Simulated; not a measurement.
# What PBE and r²SCAN cost for MoH2O4

The system is a periodic cell of composition MoH2O4. A run at the r²SCAN level (14 atoms, 6×4×3 k mesh) finished in 68 s, on 1 thread of an Intel Xeon Platinum 8488C (Sapphire Rapids).

Cell: 14 atoms, space group P1, edges of 3.768, 6.516 and 7.743 Å, angles of 65.4°, 88.1° and 73.5°, 11.78 Å³ per atom. Single points with forces, stress, populations and field gradients, run with an electronic-structure code. Settings: a 6×4×3 k mesh; no spin polarisation. Each one ran with 1 thread of an Intel Xeon Platinum 8488C (Sapphire Rapids).
- PBE (plane waves to 420 eV with PAW): 30 s; gap 2.25 eV, pressure −3.2 GPa, largest force 1.012 eV/Å
- r²SCAN (plane waves to 500 eV with PAW; also fields on a grid): 68 s; gap 2.51 eV, pressure −7.4 GPa, largest force 1.690 eV/Å

No cost ratio is given, since the runs differ in settings. The forces show that the atoms are well away from equilibrium.

The r²SCAN run was launched with `dft run input.yaml --threads 1 --pin off --max-ram 2560MiB --backend cpu --events-out ev --progress --plain --runs-dir out`.

Times are wall-clock times, each measured once on a host shared with other jobs, which makes it rough. The times of the program are those of a development build of December 2026. Gaps are read on the k mesh, which can miss the band edges. Results belong to these settings; their convergence is not shown here.
